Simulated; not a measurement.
# Timings for C2H2AlF: PBE, MP2 and more

C2H2AlF has 6 atoms, and is taken here with a charge of +1 and with spin multiplicity 2. A run at the MP2/def2-QZVPP level (301 basis functions) finished in 1.7 min, on 2 threads of an Arm Neoverse V1. Every run below took under five minutes.

Neighbour distances include: Al–C 1.85 to 1.87 Å, C–F 1.33 Å, C–C 1.36 Å, Al–H 1.57 Å. Single points, run with an electronic-structure code. Settings: unrestricted. Hardware for each run: 2 threads of an Arm Neoverse V1.

| Method | Basis | Energy (hartree) | Correlation energy (hartree) | Wall time | Notes |
| --- | --- | --- | --- | --- | --- |
| PBE-D4 | def2-TZVPP (163 functions) | −419.00795 | – | 11 s |  |
| r²SCAN-D4 | def2-TZVPP (163 functions) | −419.21811 | – | 26 s |  |
| B3LYP-D4 | def2-TZVPP (163 functions) | −419.35512 | – | 7.5 s |  |
| PBE0-D4 | def2-TZVPP (163 functions) | −419.02519 | – | 6.5 s |  |
| ωB97M-V | def2-TZVPP (163 functions) | −419.25492 | – | 31 s |  |
| B2PLYP | def2-TZVPP (163 functions) | −419.08880 | – | 25 s | 8 frozen orbitals |
| MP2 | def2-QZVPP (301 functions) | −418.55451 | −0.61810 | 1.7 min | 8 frozen orbitals |

No ratio to PBE-D4/def2-TZVPP is drawn for the higher levels, because of different settings or searches for a lower state.

The MP2/def2-QZVPP run was launched with `dft run in.yaml --threads 2 --pin off --events-out ev --progress --plain --max-ram 4352MiB`.

Each time is the wall time of a single run on a shared host, where other jobs can slow it. The program was a development build of December 2026, and later builds may differ in speed. Unless noted, its times include a search for a lower state from other starts. The results hold for the settings shown, and need not be converged.
